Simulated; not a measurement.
# C4H6GeO at 3 levels of theory: results, times and hardware

C4H6GeO (SMILES C=[C]1C=C[O][GeH2]1) has 12 atoms, and is taken here as neutral and with spin multiplicity 1. A run at the CCSD(T)/def2-SVP level (132 basis functions) took 24 s, on 4 threads of an Arm Neoverse V1. Every run below took under a minute.

Neighbour distances include: Ge–O 1.84 Å, Ge–C 1.94 Å, C–O 1.34 Å, C–C 1.34 to 1.46 Å. Single points, run with an electronic-structure code. Each run used 4 threads of an Arm Neoverse V1.

| Method | Basis | Energy (hartree) | Correlation energy (hartree) | Wall time | Notes |
| --- | --- | --- | --- | --- | --- |
| MP2 | def2-TZVPP (287 functions) | −2306.37630 | −1.12049 | 9.9 s | 14 frozen orbitals |
| CCSD(T) | def2-SVP (132 functions) | −2305.73014 | −1.00435 | 24 s | 14 frozen orbitals |

No ratio is drawn from the two times, since the runs differ in settings.

Another geometry was used too. Neighbour distances include: Ge–O 1.83 Å, Ge–C 1.97 Å, C–O 1.35 Å, C–C 1.33 to 1.45 Å. Single point, run with an electronic-structure code. Settings: def2-SVP (132 functions); no search from other starts. r²SCAN-D4 took 2.4 s on 4 threads of an Arm Neoverse V1. Result: energy −2307.66309 hartree.

The CCSD(T)/def2-SVP run was launched with `dft run input.yaml --threads 4 --pin off --max-ram 7830MiB --events-out events.jsonl --progress --plain --runs-dir runs`.

Each time is the wall time of a single run on a shared host, where other jobs can slow it. The times of the program are those of a development build of December 2026. Unless noted, its times include a search for a lower state from other starts. The results hold for the settings shown, and need not be converged.
